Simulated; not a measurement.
# Timings for CH2LiSi: r²SCAN, CCSD(T) and more

CH2LiSi (SMILES [Li][Si+]=C) has 5 atoms, and is taken here with a charge of +1 and with spin multiplicity 1. A run at the CCSD(T)/def2-TZVPP level (120 basis functions) took 2.4 s, on 1 thread of an AMD EPYC 9R45 (Zen 5). Every run below took under ten seconds.

Neighbour distances: Si–C 1.69 Å, Li–Si 2.63 Å, C–H 1.10 Å. Single points, computed with an electronic-structure code. Each one ran with 1 thread of an AMD EPYC 9R45 (Zen 5).
- PBE0 (def2-TZVPD, 115 functions; also forces): 0.88 s; energy −335.84893 hartree, HOMO–LUMO gap 3.62 eV
- CCSD(T) (def2-TZVPP, 120 functions; 6 frozen orbitals): 2.4 s; energy −335.49578 hartree, correlation energy −0.33536 hartree

No ratio is drawn from the two times, since the runs differ in settings.

Another geometry was used too. Neighbour distances: Si–C 1.75 Å, Li–Si 2.56 Å, C–H 1.08 Å. Single point, run with an electronic-structure code. Settings: def2-SVP (51 functions); no search from other starts. r²SCAN-D4 took 1.1 s on 1 thread of an AMD EPYC 9R45 (Zen 5). Result: energy −335.83319 hartree.

The CCSD(T)/def2-TZVPP run was launched with `dft run input.yaml --threads 1 --pin off --max-ram 2610MiB --events-out events.jsonl --progress --plain --runs-dir runs`.

Times are wall-clock times, each measured once on a host shared with other jobs, which makes it rough. The program was a development build of December 2026, and later builds may differ in speed. Unless noted, its times include a search for a lower state from other starts. The results hold for the settings shown, and need not be converged.
